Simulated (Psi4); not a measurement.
# How long does HSE06 take for BH2SO2?

BH2SO2 has 6 atoms, and is taken here with a charge of +1 and with spin multiplicity 1. A run at the HSE06/def2-SVPD level (109 basis functions) needed 42 s in Psi4, on 1 thread of an Intel Xeon Platinum 8581C (Emerald Rapids). Every run below took under a minute.

Neighbour distances: B–S 1.82 Å, B–O 1.36 to 1.37 Å, O–H 0.96 Å. Single points, computed with Psi4 1.11. Each one ran with 1 thread of an Intel Xeon Platinum 8581C (Emerald Rapids).

| Method | Basis | Energy (hartree) | HOMO–LUMO gap (eV) | Wall time | Notes |
| --- | --- | --- | --- | --- | --- |
| HF | 3-21G (44 functions) | −569.87621 | 9.17 | 1.6 s | also forces |
| B3LYP | 6-31G* (68 functions) | −574.35842 | 0.85 | 11 s | Cartesian functions |
| HSE06 | def2-SVPD (109 functions) | −573.82772 | 0.64 | 42 s |  |

No ratio to HF/3-21G is drawn for B3LYP/6-31G* or HSE06/def2-SVPD, since the runs differ in settings.

The HSE06/def2-SVPD run was launched with `python job.py`.

Times are wall-clock times, each measured once on a shared host, where other jobs can slow it. The results hold for the settings shown, and need not be converged.
